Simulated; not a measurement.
# GeSi2NH3 at 2 levels of theory: results, times and hardware

GeSi2NH3 has 7 atoms, and is taken here as neutral and with spin multiplicity 1. A run at the r²SCAN-D4/def2-SVP level (97 basis functions) finished in 6.6 s, on 1 thread of an Arm Neoverse N1. Every run below took under ten seconds.

Neighbour distances include: Ge–Si 2.71 to 2.85 Å, Ge–N 1.78 Å, Si–Si 2.34 Å, Si–N 1.67 Å. Single points, computed with an electronic-structure code. Hardware for each run: 1 thread of an Arm Neoverse N1.

| Method | Basis | Energy (hartree) | HOMO–LUMO gap (eV) | Wall time | Notes |
| --- | --- | --- | --- | --- | --- |
| r²SCAN-D4 | def2-SVP (97 functions) | −2711.91078 | 2.01 | 6.6 s | no search from other starts |
| HF | STO-3G (44 functions) | −2678.32914 | – | 0.85 s |  |

No ratio is drawn from the two times, since the runs differ in settings.

The r²SCAN-D4/def2-SVP run was launched with `dft run input.yaml --threads 1 --pin off --max-ram 2610MiB --events-out events.jsonl --progress --plain --runs-dir runs`.

Each time is the wall time of a single run on a host shared with other jobs, which makes it rough. The program was a development build of December 2026, and later builds may differ in speed. Unless noted, its times include a search for a lower state from other starts. The results hold for the settings shown, and need not be converged.
